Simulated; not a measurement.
# Timings for Si3N2H10OCl: PBE, CCSD(T) and more

Si3N2H10OCl has 17 atoms, and is taken here as neutral and with spin multiplicity 2. A run at the CCSD(T)/def2-TZVPP level (401 basis functions) needed 64 s, on one NVIDIA H100 GPU and 4 threads of an AMD EPYC 7R13 (Zen 3). Every run below took under five minutes.

Neighbour distances include: Si–Cl 2.30 Å, Si–O 1.99 Å, Si–N 1.71 to 1.77 Å, Si–H 1.48 to 1.49 Å. The geometry need not be a minimum. Single points, run with an electronic-structure code. Settings: unrestricted.

| Method | Basis | Energy (hartree) | Correlation energy (hartree) | Wall time | Hardware | Notes |
| --- | --- | --- | --- | --- | --- | --- |
| BLYP-D4 | def2-TZVPP (401 functions) | −1519.60799 | – | 7.0 s | 1 × NVIDIA H100 + 4 threads, AMD EPYC 7R13 (Zen 3) |  |
| PBE-D4 | def2-TZVPP (401 functions) | −1518.79932 | – | 7.0 s | 1 × NVIDIA H100 + 4 threads, AMD EPYC 7R13 (Zen 3) |  |
| B97M-V | def2-TZVPP (401 functions) | −1519.26420 | – | 4.9 s | 1 × NVIDIA H100 + 4 threads, AMD EPYC 7R13 (Zen 3) |  |
| r²SCAN-D4 | def2-TZVPP (401 functions) | −1519.44792 | – | 6.0 s | 1 × NVIDIA H100 + 4 threads, AMD EPYC 7R13 (Zen 3) |  |
| HF | STO-3G (61 functions) | −1498.58872 | – | 0.50 s | 4 threads, AMD EPYC 7R13 (Zen 3) |  |
| B3LYP-D4 | def2-TZVPP (401 functions) | −1519.76007 | – | 4.1 s | 1 × NVIDIA H100 + 4 threads, AMD EPYC 7R13 (Zen 3) |  |
| PBE0-D4 | def2-TZVPP (401 functions) | −1518.93179 | – | 6.5 s | 1 × NVIDIA H100 + 4 threads, AMD EPYC 7R13 (Zen 3) |  |
| ωB97M-V | def2-TZVPP (401 functions) | −1519.48568 | – | 10 s | 1 × NVIDIA H100 + 4 threads, AMD EPYC 7R13 (Zen 3) |  |
| PBE-QIDH | def2-TZVPP (401 functions) | −1518.55849 | – | 11 s | 1 × NVIDIA H100 + 4 threads, AMD EPYC 7R13 (Zen 3) | 23 frozen orbitals |
| MP2 | def2-QZVPP (751 functions) | −1517.50105 | −1.33674 | 15 s | 1 × NVIDIA H100 + 4 threads, AMD EPYC 7R13 (Zen 3) | 23 frozen orbitals |
| RPA@PBE | def2-TZVPP (401 functions) | −1518.09801 | −2.08678 | 13 s | 1 × NVIDIA H100 + 4 threads, AMD EPYC 7R13 (Zen 3) | 23 frozen orbitals |
| CCSD(T) | def2-TZVPP (401 functions) | −1517.47765 | −1.36315 | 64 s | 1 × NVIDIA H100 + 4 threads, AMD EPYC 7R13 (Zen 3) | 23 frozen orbitals |

No ratio to PBE-D4/def2-TZVPP is drawn for the higher levels, because of different settings or searches for a lower state.

The CCSD(T)/def2-TZVPP run was launched with `dft run in.yaml --threads 4 --pin off --events-out ev --progress --plain --max-ram 66560MiB --backend cuda --devices 0, --max-vram 37GiB`.

Times are wall-clock times, each measured once on a host shared with other jobs, which makes it rough. Other jobs may have used the GPU too. The times of the program are those of a development build of December 2026. Unless noted, its times include a search for a lower state from other starts. The results hold for the settings shown, and need not be converged.
